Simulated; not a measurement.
# What HF and r²SCAN cost for AlB2H2F

AlB2H2F (SMILES B=[B][AlH][F]) has 6 atoms, and is taken here as neutral and with spin multiplicity 1. A run at the r²SCAN-D4/def2-SVP level (70 basis functions) finished in 2.6 s, on 1 thread of an Intel Xeon at 2.5 GHz (Skylake/Cascade Lake). Every run below took under ten seconds.

Neighbour distances include: Al–F 1.66 Å, Al–B 2.02 Å, B–B 1.49 Å, Al–H 1.56 Å. Single points, run with an electronic-structure code. Hardware for each run: 1 thread of an Intel Xeon at 2.5 GHz (Skylake/Cascade Lake).
- r²SCAN-D4 (def2-SVP, 70 functions; no search from other starts): 2.6 s; energy −392.76732 hartree, HOMO–LUMO gap 0.24 eV
- HF (STO-3G, 26 functions): 0.51 s; energy −386.79610 hartree

No cost ratio is given, since the runs differ in settings.

The r²SCAN-D4/def2-SVP run was launched with `dft run input.yaml --threads 1 --pin off --max-ram 2610MiB --events-out events.jsonl --progress --plain --runs-dir runs`.

Times are wall-clock times, each measured once on a host shared with other jobs, which makes it rough. The program was a development build of December 2026, and later builds may differ in speed. Unless noted, its times include a search for a lower state from other starts. The results hold for the settings shown, and need not be converged.
